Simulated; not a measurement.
# C2H5F3Sn: results and run times by method

C2H5F3Sn (SMILES [CH3][Sn]([F])([F])[CH2]F) has 11 atoms, and is taken here as neutral and with spin multiplicity 1. A run at the r²SCAN-D4/def2-SVP level (121 basis functions) took 2.2 s, on 2 threads of an Arm Neoverse V2.

Neighbour distances: Sn–F 2.01 Å, Sn–C 2.23 to 2.29 Å, C–F 1.35 Å, C–H 1.08 to 1.09 Å. Single points, computed with an electronic-structure code. Each one ran with 2 threads of an Arm Neoverse V2.
- r²SCAN-D4 (def2-SVP, 121 functions; no search from other starts; core potential): 2.2 s; energy −592.68557 hartree, HOMO–LUMO gap 4.85 eV
- HF (STO-3G, 57 functions): 0.48 s; energy −6335.12439 hartree

No ratio is drawn from the two times, since the runs differ in settings.

The r²SCAN-D4/def2-SVP run was launched with `dft run input.yaml --threads 2 --pin off --max-ram 5220MiB --events-out events.jsonl --progress --plain --runs-dir runs`.

Each time is the wall time of a single run on a host shared with other jobs, which makes it rough. The program was a development build of December 2026, and later builds may differ in speed. Unless noted, its times include a search for a lower state from other starts. The results hold for the settings shown, and need not be converged.
